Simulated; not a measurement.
# What PBE and CCSD(T) cost for LiAl2NH4

LiAl2NH4 has 8 atoms, and is taken here as neutral and with spin multiplicity 1. A run at the CCSD(T)/def2-TZVPP level (190 basis functions) needed 36 s, on 2 threads of an Arm Neoverse V1.

Neighbour distances: Al–N 1.74 to 1.76 Å, Li–Al 2.47 Å, Li–N 1.82 Å, Al–H 1.58 to 1.66 Å. Single points, run with an electronic-structure code. Settings: def2-TZVPP (190 functions). Each one ran with 2 threads of an Arm Neoverse V1.
- PBE-D4: 2.3 s; energy −549.26366 hartree
- r²SCAN-D4: 5.5 s; energy −549.54433 hartree
- B3LYP-D4: 3.0 s; energy −549.70538 hartree
- PBE0-D4: 3.3 s; energy −549.31768 hartree, HOMO–LUMO gap 5.68 eV
- ωB97M-V: 12 s; energy −549.56642 hartree
- CCSD(T) (11 frozen orbitals): 36 s; energy −548.63709 hartree, correlation energy −0.47297 hartree

On like hardware and at like settings, r²SCAN-D4 took about 2.4 times as long as PBE-D4, ωB97M-V about 5.1 times and CCSD(T) about 16 times.

The CCSD(T) run was launched with `dft run in.yaml --threads 2 --pin off --events-out ev --progress --plain --max-ram 4352MiB`.

Times are wall-clock times, each measured once on a host shared with other jobs, which makes it rough. The times of the program are those of a development build of December 2026. Unless noted, its times include a search for a lower state from other starts. The results hold for the settings shown, and need not be converged.
